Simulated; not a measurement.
# Timings for B4F: PBE, RPA@PBE and more

B4F has 5 atoms, and is taken here with a charge of −1 and with spin multiplicity 3, which need not be its ground state. A run at the RPA@PBE/def2-TZVPD level (188 basis functions) needed 3.9 s, on 4 threads of an Arm Neoverse V1, building on an earlier run. Every run below took under ten seconds.

Neighbour distances: B–F 1.37 Å, B–B 1.62 to 1.80 Å. Single points, computed with an electronic-structure code. Settings: unrestricted; no search from other starts. Hardware for each run: 4 threads of an Arm Neoverse V1.

| Method | Basis | Energy (hartree) | Correlation energy (hartree) | Wall time | Notes |
| --- | --- | --- | --- | --- | --- |
| BLYP-D4 | def2-TZVPD (188 functions) | −199.18161 | – | 2.7 s | started from an earlier run |
| PBE-D4 | def2-TZVPD (188 functions) | −198.98048 | – | 2.8 s | started from an earlier run |
| B97M-V | def2-TZVPD (188 functions) | −199.24424 | – | 8.5 s | started from an earlier run |
| r²SCAN-D4 | def2-TZVPD (188 functions) | −199.12779 | – | 4.5 s | started from an earlier run |
| HF | 6-31G (45 functions) | −197.98328 | – | 0.25 s |  |
| HSE06-D4 | def2-TZVPD (188 functions) | −198.98197 | – | 3.2 s | started from an earlier run |
| PBE0-D4 | def2-TZVPD (188 functions) | −198.99314 | – | 3.3 s | started from an earlier run |
| r²SCAN0-D4 | def2-TZVPD (188 functions) | −199.10517 | – | 5.5 s | started from an earlier run |
| B2PLYP | def2-TZVPD (188 functions) | −199.06492 | – | 4.2 s | 5 frozen orbitals; started from an earlier run |
| MP2 | def2-TZVPD (188 functions) | −198.73915 | −0.60177 | 2.2 s | 5 frozen orbitals; started from an earlier run |
| RPA@PBE | def2-TZVPD (188 functions) | −199.07974 | −0.98861 | 3.9 s | 5 frozen orbitals; started from an earlier run |

No ratio to PBE-D4/def2-TZVPD is drawn for the higher levels, because of a start from an earlier run. The highest filled level lies above zero in at least one run, where the extra charge is then held only by the finite basis.

The RPA@PBE/def2-TZVPD run was launched with `dft run in.yaml --threads 4 --pin off --events-out ev --progress --plain --max-ram 3916MiB`.

Times are wall-clock times, each measured once on a shared host, where other jobs can slow it. The times of the program are those of a development build of December 2026. Results belong to these settings; their convergence is not shown here.
